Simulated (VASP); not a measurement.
# TaSi16C15 at 2 levels of theory: results, times and hardware

The system is a supercell of composition TaSi16C15. A run at the r²SCAN level (32 atoms, 4×4×2 k mesh) needed 5.7 min in VASP, on one NVIDIA H100 GPU and 4 MPI ranks on an AMD EPYC 7R13 (Zen 3).

Cell: 32 atoms, edges of 6.152, 6.152 and 10.096 Å, angles of 90°, 90° and 120°, 10.34 Å³ per atom. Single points with forces, stress, populations and field gradients, computed with VASP 6.6.1. Settings: a 4×4×2 k mesh; spin-polarised.

| Method | Basis | Gap (eV) | Pressure (GPa) | Largest force (eV/Å) | Net moment (μB) | Wall time | Hardware |
| --- | --- | --- | --- | --- | --- | --- | --- |
| PBE | PAW (C, Si, Ta_pv), 520 eV | none | 27.3 | 17.905 | 1.50 | 15 min | 1 MPI rank, Intel Xeon Platinum 8488C (Sapphire Rapids) |
| r²SCAN | PAW (C, Si, Ta_pv), 580 eV | none | 24.0 | 18.057 | 1.50 | 5.7 min | 1 × NVIDIA H100 + 4 MPI ranks, AMD EPYC 7R13 (Zen 3) |

No ratio is drawn from the two times, since the runs differ in hardware and settings. The forces show that the atoms are well away from equilibrium. The time of r²SCAN includes a first step with PBE, which took 2.8 min. A busy host probably lengthened the run of r²SCAN.

Each step of the r²SCAN run was launched with `mpirun -np 4 vasp_std > vasp.out`.

Each time is the wall time of a single run on a shared host, where other jobs can slow it. Other jobs may have used the GPU too. The results hold for the settings shown, and need not be converged.
